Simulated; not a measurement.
C4H6BNS: results and run times by method

C4H6BNS (SMILES Bn1ccc(S)c1) has 13 atoms, and is taken here as neutral and with spin multiplicity 1. A run at the CCSD(T)/def2-SVP level (132 basis functions) took 10 s, on 2 threads of an Intel Xeon 6975P-C (Granite Rapids). Every run below took under a minute.

Neighbour distances include: C–S 1.77 Å, C–N 1.40 Å, C–C 1.36 to 1.45 Å, B–N 1.42 Å. Single points, run with an electronic-structure code. Each run used 2 threads of an Intel Xeon 6975P-C (Granite Rapids).

Method   Basis                       Energy (hartree)  Correlation energy (hartree)  Wall time  Notes
MP2      def2-TZVPP (312 functions)  −632.83899        −1.11111                      8.7 s      11 frozen orbitals
CCSD(T)  def2-SVP (132 functions)    −632.32447        −0.99221                      10 s       11 frozen orbitals

No cost ratio is given, since the runs differ in settings.

Another geometry was used too. Neighbour distances include: C–S 1.76 Å, C–N 1.38 Å, C–C 1.35 to 1.43 Å, B–N 1.41 Å. Single point, run with an electronic-structure code. Settings: def2-SVP (132 functions); no search from other starts. r²SCAN-D4 took 1.4 s on 2 threads of an Intel Xeon 6975P-C (Granite Rapids). Result: energy −633.36690 hartree, HOMO–LUMO gap 3.27 eV.

The CCSD(T)/def2-SVP run was launched with:
    dft run input.yaml --threads 2 --pin off --max-ram 5220MiB --events-out events.jsonl --progress --plain --runs-dir runs

Each time is the wall time of a single run on a host shared with other jobs, which makes it rough. The times of the program are those of a development build of December 2026. Unless noted, its times include a search for a lower state from other starts. Results belong to these settings; their convergence is not shown here.
